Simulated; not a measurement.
GaSiNHCl: results and run times by method

GaSiNHCl has 5 atoms, and is taken here as neutral and with spin multiplicity 1. A run at the CCSD(T)/def2-TZVP level (159 basis functions) finished in 1.9 min, on 1 thread of an AMD EPYC (Zen 3). Every run below took under five minutes.

Neighbour distances: Ga–N 1.92 Å, Si–Cl 2.04 Å, Si–N 1.61 Å, Si–H 1.45 Å. Single points, run with an electronic-structure code. Hardware for each run: 1 thread of an AMD EPYC (Zen 3).

Method     Basis                    Energy (hartree)  HOMO–LUMO gap (eV)  Wall time  Notes
r²SCAN-D4  def2-SVP (87 functions)  −2729.32657       3.63                6.0 s      no search from other starts
HF         STO-3G (42 functions)    −2695.33418       –                   10 s

No ratio is drawn from the two times, since the runs differ in settings.

Another geometry was used too. Neighbour distances: Ga–N 1.88 Å, Si–Cl 2.05 Å, Si–N 1.58 Å, Si–H 1.48 Å. Single point, computed with an electronic-structure code. Settings: def2-TZVP (159 functions). CCSD(T) (20 frozen orbitals) took 1.9 min on 1 thread of an AMD EPYC (Zen 3). Result: energy −2727.55942 hartree, correlation energy −0.74987 hartree.

The CCSD(T)/def2-TZVP run was launched with:
    dft run input.yaml --threads 1 --pin off --max-ram 2610MiB --events-out events.jsonl --progress --plain --runs-dir runs

Times are wall-clock times, each measured once on a shared host, where other jobs can slow it. The program was a development build of December 2026, and later builds may differ in speed. Unless noted, its times include a search for a lower state from other starts. The results hold for the settings shown, and need not be converged.
